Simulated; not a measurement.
Au2S at 11 levels of theory: results, times and hardware

Au2S has 3 atoms, and is taken here as neutral and with spin multiplicity 1. A run at the CCSD(T)/def2-TZVPP level (154 basis functions) needed 11 s, on 4 threads of an Arm Neoverse V1, building on an earlier run.

Neighbour distances: Au–Au 3.23 Å, Au–S 2.23 Å. Single points, computed with an electronic-structure code. Settings: core potential; started from an earlier run. Each one ran with 4 threads of an Arm Neoverse V1.

Method        Basis                       Energy (hartree)  Correlation energy (hartree)  HOMO–LUMO gap (eV)  Dipole (D)  Wall time  Notes
BLYP-D4       def2-TZVP (117 functions)   −669.69629        –                             1.30                –           1.2 s      no search from other starts
PBE-D4        def2-TZVP (117 functions)   −669.63642        –                             1.37                –           1.1 s      no search from other starts
B97M-V        def2-TZVP (117 functions)   −669.57936        –                             1.67                –           4.7 s      no search from other starts
r²SCAN-D4     def2-TZVP (117 functions)   −669.80314        –                             1.72                2.71        2.9 s      no search from other starts; also forces
CAM-B3LYP-D4  def2-TZVP (117 functions)   −669.62008        –                             5.36                –           1.6 s      no search from other starts
LC-ωPBE       def2-TZVP (117 functions)   −669.60826        –                             7.68                –           1.4 s      no search from other starts
PBE0-D4       def2-TZVP (117 functions)   −669.56444        –                             3.26                –           1.7 s
B2PLYP        def2-TZVP (117 functions)   −669.19179        –                             –                   –           2.4 s      5 frozen orbitals; no search from other starts
MP2           def2-TZVP (117 functions)   −668.18080        −1.03180                      –                   –           0.90 s     5 frozen orbitals; no search from other starts
RPA@PBE       def2-TZVP (117 functions)   −668.45153        −1.36918                      –                   –           2.1 s      5 frozen orbitals; no search from other starts
CCSD(T)       def2-TZVPP (154 functions)  −668.53652        −1.38572                      –                   –           11 s       5 frozen orbitals; no search from other starts

No ratio to PBE-D4/def2-TZVP is drawn for the higher levels, because of different settings or a start from an earlier run.

The CCSD(T)/def2-TZVPP run was launched with:
    dft run in.yaml --threads 4 --pin off --events-out ev --progress --plain --max-ram 3916MiB

Each time is the wall time of a single run on a shared host, where other jobs can slow it. The program was a development build of December 2026, and later builds may differ in speed. Unless noted, its times include a search for a lower state from other starts. Results belong to these settings; their convergence is not shown here.
